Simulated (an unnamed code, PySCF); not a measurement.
The cost of calculations on GeI4

GeI4 (SMILES [I][Ge]([I])([I])[I]) has 5 atoms, and is taken here as neutral and with spin multiplicity 1. A run at the CCSD(T)/def2-TZVPP level (248 basis functions) took 23 s in the unnamed code, on one NVIDIA H100 GPU and 2 threads of an AMD EPYC 7R13 (Zen 3). Every run below took under five minutes.

Neighbour distances: Ge–I 2.50 Å. Single points, run with the unnamed code. Settings: core potential.

Method     Basis                       Energy (hartree)  Correlation energy (hartree)  HOMO–LUMO gap (eV)  Wall time  Hardware                                            Notes
LDA        def2-TZVPP (248 functions)  −3263.21049       –                             2.46                2.7 s      2 threads, AMD EPYC 7R13 (Zen 3)
revPBE-D4  def2-TZVPP (248 functions)  −3268.03323       –                             2.62                4.9 s      2 threads, AMD EPYC 7R13 (Zen 3)
B97M-V     def2-TZVPP (248 functions)  −3267.55402       –                             3.14                17 s       2 threads, AMD EPYC 7R13 (Zen 3)
r²SCAN-D4  def2-TZVPP (248 functions)  −3268.47191       –                             2.96                12 s       2 threads, AMD EPYC 7R13 (Zen 3)                    also forces
BHLYP-D4   def2-TZVPP (248 functions)  −3267.81868       –                             6.16                15 s       2 threads, AMD EPYC 7R13 (Zen 3)
HSE06-D4   def2-TZVPP (248 functions)  −3267.81317       –                             3.67                12 s       2 threads, AMD EPYC 7R13 (Zen 3)
PBE0-D4    def2-TZVPP (248 functions)  −3267.81801       –                             4.41                11 s       2 threads, AMD EPYC 7R13 (Zen 3)
B2PLYP     def2-TZVPP (248 functions)  −3266.97428       –                             –                   20 s       2 threads, AMD EPYC 7R13 (Zen 3)                    25 frozen orbitals
MP2        def2-QZVPP (417 functions)  −3265.40571       −3.17710                      –                   8.5 s      1 × NVIDIA H100 + 2 threads, AMD EPYC 7R13 (Zen 3)  25 frozen orbitals
RPA@PBE    def2-TZVPP (248 functions)  −3264.89503       −2.78329                      –                   19 s       2 threads, AMD EPYC 7R13 (Zen 3)                    25 frozen orbitals
CCSD(T)    def2-TZVPP (248 functions)  −3264.33219       −2.14999                      –                   23 s       1 × NVIDIA H100 + 2 threads, AMD EPYC 7R13 (Zen 3)  25 frozen orbitals

At the same numerical settings on the same kind of machine, PBE0-D4/def2-TZVPP took about 4.1 times as long as LDA/def2-TZVPP, B2PLYP/def2-TZVPP about 7.4 times and RPA@PBE/def2-TZVPP about 6.8 times. No ratio to LDA/def2-TZVPP is drawn for r²SCAN-D4/def2-TZVPP, MP2/def2-QZVPP or CCSD(T)/def2-TZVPP, since the runs differ in hardware or settings.

Another geometry was used too. Neighbour distances: Ge–I 2.53 Å. Single points, run with PySCF 2.14.0. Settings: def2-TZVPP (248 functions); density fitting; core potential. Hardware for each run: 2 threads of an Arm Neoverse V2.

Method     Energy (hartree)  HOMO–LUMO gap (eV)  Notes
PBE-D4     −3267.66476       2.41
r²SCAN-D4  −3268.47161       2.78
B3LYP-D4   −3268.45021       3.74
B2PLYP     −3266.97417       –                   25 frozen orbitals

The CCSD(T)/def2-TZVPP run was launched with:
    dft run in.yaml --threads 2 --pin off --events-out ev --progress --plain --max-ram 32768MiB --backend cuda --devices 0, --max-vram 18GiB

Each time is the wall time of a single run on a shared host, where other jobs can slow it. Other jobs may have used the GPU too. The times of the unnamed code are those of a development build of December 2026. Unless noted, its times include a search for a lower state from other starts. The results hold for the settings shown, and need not be converged.
